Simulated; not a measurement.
# ZnCl2 at 2 levels of theory: results, times and hardware

The system is a periodic cell of composition ZnCl2. A run at the r²SCAN level (6 atoms, 4×4×4 k mesh) needed 51 s, on 1 thread of an Intel Xeon Platinum 8259CL (Cascade Lake), building on an earlier run. Every run below took under five minutes.

Cell: 6 atoms, space group P-1, edges of 5.847, 6.204 and 6.233 Å, angles of 99.9°, 95.7° and 94.4°, 36.77 Å³ per atom. Single points, computed with an electronic-structure code. Settings: a 4×4×4 k mesh; no spin polarisation. Each run used 1 thread of an Intel Xeon Platinum 8259CL (Cascade Lake).
- PBE (plane waves to 420 eV with PAW; also forces, stress, bands on a path, DOS, Bader charges, populations and fields on a grid): 3.5 min; gap 4.58 eV, pressure 0.0 GPa, largest force 0.007 eV/Å
- r²SCAN (plane waves to 500 eV with PAW; started from an earlier run; also analysis of states): 51 s; gap 5.24 eV

No ratio is drawn from the two times, since the runs differ in settings.

The r²SCAN run was launched with `dft run input.yaml --threads 1 --pin off --max-ram 2560MiB --backend cpu --events-out ev --progress --plain --runs-dir out`.

Each time is the wall time of a single run on a host shared with other jobs, which makes it rough. The times of the program are those of a development build of December 2026. Gaps are read on the k mesh, which can miss the band edges. Results belong to these settings; their convergence is not shown here.
